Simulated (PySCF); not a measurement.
# C7H4ClO: results and run times by method

C7H4ClO (SMILES [O+]#Cc1ccc(Cl)cc1) has 13 atoms, and is taken here with a charge of +1 and with spin multiplicity 1. A TDDFT calculation at the PBE0/def2-SVPD level (222 basis functions) needed 64 s in PySCF, on 1 thread of an Arm Neoverse N1. Every run below took under five minutes.

Neighbour distances: C–Cl 1.69 Å, C–O 1.13 Å, C–C 1.35 to 1.43 Å, C–H 1.08 Å. TDDFT calculations with polarisability, run with PySCF 2.14.0 (with in-house routines). Settings: density fitting. Each run used 1 thread of an Arm Neoverse N1.

| Method | Basis | Lowest singlet excitation (eV) | HOMO–LUMO gap (eV) | Wall time | Notes |
| --- | --- | --- | --- | --- | --- |
| OLYP | 6-31G* (138 functions) | 3.63 | 3.03 | 36 s | 1 singlet and 2 triplets; Tamm–Dancoff |
| PBE0 | def2-SVPD (222 functions) | 4.33 | 4.68 | 64 s | 6 singlets and 2 triplets; also fields on a grid |

No cost ratio is given, since the runs differ in settings.

Each time is the wall time of a single run on a host shared with other jobs, which makes it rough. The results hold for the settings shown, and need not be converged.
